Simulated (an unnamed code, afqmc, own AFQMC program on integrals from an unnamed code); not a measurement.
# How long does CCSD(T) take for SiNH5?

SiNH5 has 7 atoms, and is taken here as neutral and with spin multiplicity 3, which need not be its ground state. A run at the CCSD(T)/def2-QZVPP level (277 basis functions) needed 10 s in the unnamed code, on one NVIDIA H100 GPU and 1 thread of an AMD EPYC 7R13 (Zen 3).

Neighbour distances: Si–H 1.48 to 1.65 Å, N–H 1.04 to 1.27 Å. The geometry need not be a minimum. Single points, run with the unnamed code.

| Method | Basis | Energy (hartree) | Correlation energy (hartree) | Wall time | Hardware | Notes |
| --- | --- | --- | --- | --- | --- | --- |
| PBE | cc-pVDZ (57 functions) | −346.85545 | – | 1.1 s | 1 thread, AMD EPYC 7R13 (Zen 3) | unrestricted |
| r²SCAN | cc-pVDZ (57 functions) | −347.02665 | – | 2.0 s | 1 thread, AMD EPYC 7R13 (Zen 3) | unrestricted |
| HF | cc-pVDZ (57 functions) | −346.15795 | – | 0.42 s | 1 thread, AMD EPYC 7R13 (Zen 3) | unrestricted |
| B3LYP | cc-pVDZ (57 functions) | −347.10986 | – | 1.3 s | 1 thread, AMD EPYC 7R13 (Zen 3) | unrestricted |
| PBE0 | cc-pVDZ (57 functions) | −346.89273 | – | 1.3 s | 1 thread, AMD EPYC 7R13 (Zen 3) | unrestricted |
| ωB97M-V | cc-pVDZ (57 functions) | −347.01210 | – | 4.7 s | 1 thread, AMD EPYC 7R13 (Zen 3) | unrestricted |
| B2PLYP | cc-pVDZ (57 functions) | −346.88863 | – | 1.5 s | 1 thread, AMD EPYC 7R13 (Zen 3) | 6 frozen orbitals; unrestricted |
| RPA@PBE | cc-pVDZ (57 functions) | −346.62042 | −0.48997 | 1.3 s | 1 thread, AMD EPYC 7R13 (Zen 3) | 6 frozen orbitals; unrestricted |
| SC-NEVPT2(4,4) | cc-pVDZ (57 functions) | −346.40462 | – | 1.4 s | 1 thread, AMD EPYC 7R13 (Zen 3) | frozen core; restricted open-shell |
| CCSD(T) | cc-pVDZ (57 functions) | −346.45747 | −0.29952 | 8.0 s | 1 thread, AMD EPYC 7R13 (Zen 3) | 6 frozen orbitals; unrestricted; also forces |
| CCSD(T) | def2-QZVPP (277 functions) | −346.58715 | −0.38523 | 10 s | 1 × NVIDIA H100 + 1 thread, AMD EPYC 7R13 (Zen 3) | 6 frozen orbitals; unrestricted |
| CCSDT(Q) | cc-pVDZ (57 functions) | −346.45907 | −0.30112 | 4.2 s | 1 × NVIDIA H100 + 2 threads, AMD EPYC 7R13 (Zen 3) | 6 frozen orbitals; unrestricted |

No ratio to PBE/cc-pVDZ is drawn for the higher levels, because of different hardware or settings or searches for a lower state. CCSDT(Q)/cc-pVDZ lies 1.60 millihartree below CCSD(T)/cc-pVDZ.

The geometry is the same as above. Single point, computed with afqmc (an in-house AFQMC program). Settings: cc-pVDZ (57 functions); unrestricted; 14 correlated electrons; integrals made beforehand; AFQMC/CISD (phaseless, with the CISD trial state; statistical error 0.11 millihartree). Result: energy −346.45872 hartree.

The CCSD(T)/def2-QZVPP run was launched with `dft run in.yaml --threads 1 --pin off --events-out ev --progress --plain --max-ram 16896MiB --backend cuda --devices 0, --max-vram 18GiB`.

Each time is the wall time of a single run on a host shared with other jobs, which makes it rough. Other jobs may have used the GPU too. The times of the unnamed code are those of a development build of December 2026. Unless noted, its times include a search for a lower state from other starts. Results belong to these settings; their convergence is not shown here.
